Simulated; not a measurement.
# Timings for C2H3LiN: r²SCAN, CCSD(T) and more

C2H3LiN (SMILES [Li][C]#[N+]C) has 7 atoms, and is taken here with a charge of +1 and with spin multiplicity 1. A run at the CCSD(T)/def2-TZVPP level (154 basis functions) finished in 34 s, on 1 thread of an Arm Neoverse V2.

Neighbour distances: C–N 1.16 to 1.42 Å, Li–C 2.06 Å, C–H 1.10 Å. Single points, run with an electronic-structure code. Each run used 1 thread of an Arm Neoverse V2.
- PBE0 (def2-TZVPD, 155 functions; also forces): 4.5 s; energy −139.93464 hartree, HOMO–LUMO gap 9.35 eV
- CCSD(T) (def2-TZVPP, 154 functions; 3 frozen orbitals): 34 s; energy −139.82972 hartree, correlation energy −0.58390 hartree

No cost ratio is given, since the runs differ in settings.

Another geometry was used too. Neighbour distances: C–N 1.15 to 1.38 Å, Li–C 2.03 Å, C–H 1.09 Å. Single point, run with an electronic-structure code. Settings: def2-SVP (66 functions); no search from other starts. r²SCAN-D4 took 1.5 s on 1 thread of an Arm Neoverse V2. Result: energy −139.87727 hartree.

The CCSD(T)/def2-TZVPP run was launched with `dft run input.yaml --threads 1 --pin off --max-ram 2610MiB --events-out events.jsonl --progress --plain --runs-dir runs`.

Times are wall-clock times, each measured once on a shared host, where other jobs can slow it. The program was a development build of December 2026, and later builds may differ in speed. Unless noted, its times include a search for a lower state from other starts. Results belong to these settings; their convergence is not shown here.
